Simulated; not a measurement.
# What HF and r²SCAN cost for CH7FSi2

CH7FSi2 (SMILES C=[SiH2].F[SiH3]) has 11 atoms, and is taken here as neutral and with spin multiplicity 1. A run at the r²SCAN-D4/def2-SVP level (99 basis functions) finished in 6.7 s, on 1 thread of an AMD EPYC (Zen 3). Every run below took under ten seconds.

Neighbour distances: Si–F 1.61 Å, Si–C 1.75 Å, Si–H 1.45 to 1.46 Å, C–H 1.08 Å. No bond of normal length joins CH4Si and SiH3F, which come within 2.81 Å. Single points, computed with an electronic-structure code. Hardware for each run: 1 thread of an AMD EPYC (Zen 3).

| Method | Basis | Energy (hartree) | Wall time | Notes |
| --- | --- | --- | --- | --- |
| r²SCAN-D4 | def2-SVP (99 functions) | −720.69069 | 6.7 s | no search from other starts |
| HF | STO-3G (35 functions) | −710.59956 | 0.66 s |  |

No cost ratio is given, since the runs differ in settings.

The r²SCAN-D4/def2-SVP run was launched with `dft run input.yaml --threads 1 --pin off --max-ram 2610MiB --events-out events.jsonl --progress --plain --runs-dir runs`.

Times are wall-clock times, each measured once on a shared host, where other jobs can slow it. The program was a development build of December 2026, and later builds may differ in speed. Unless noted, its times include a search for a lower state from other starts. The results hold for the settings shown, and need not be converged.
